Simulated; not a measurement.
# The cost of calculations on Mo18S37

The system is a supercell of composition Mo18S37 with a charge of −1 per cell. A run at the HSE06 level (55 atoms, 1×1×1 shifted k mesh) finished in 7.5 min, on 8 threads of an Arm Neoverse V2, building on an earlier run. Every run below took under ten minutes.

Cell: 55 atoms, edges of 9.367, 9.367 and 12.083 Å, angles of 90°, 90° and 120°, 16.69 Å³ per atom. Single points with forces, computed with an electronic-structure code. Settings: a 1×1×1 shifted k mesh; spin-polarised; total moment held. Hardware for each run: 8 threads of an Arm Neoverse V2.

| Method | Basis | Gap (eV) | Largest force (eV/Å) | Net moment (μB) | Wall time | Notes |
| --- | --- | --- | --- | --- | --- | --- |
| LDA | PAW (an earlier set), 420 eV | 0.03 | 0.410 | 1.00 | 27 s |  |
| PBE | PAW (an earlier set), 550 eV | 0.05 | 0.014 | 1.00 | 34 s |  |
| r²SCAN | PAW (an earlier set), 500 eV | 0.08 | 0.494 | 1.00 | 59 s |  |
| HSE06 | PAW (an earlier set), 420 eV | – | 0.643 | – | 7.5 min | started from an earlier run; also populations, field gradients and analysis of states |

No ratio to PBE is drawn for r²SCAN or HSE06, since the runs differ in settings. At one k point in this cell, the results of HSE06 may be off.

The HSE06 run was launched with `dft run input.yaml --threads 8 --pin off --max-ram 18841MiB --backend cpu --events-out ev --progress --plain --runs-dir out`.

Times are wall-clock times, each measured once on a host shared with other jobs, which makes it rough. The program was a development build of December 2026, and later builds may differ in speed. With spin, its times can include a search for a lower state. Gaps lie between the cell's highest filled and lowest empty level on the k mesh. The 1×1×1 mesh is coarse, and a denser one would cost more. Results belong to these settings; their convergence is not shown here.
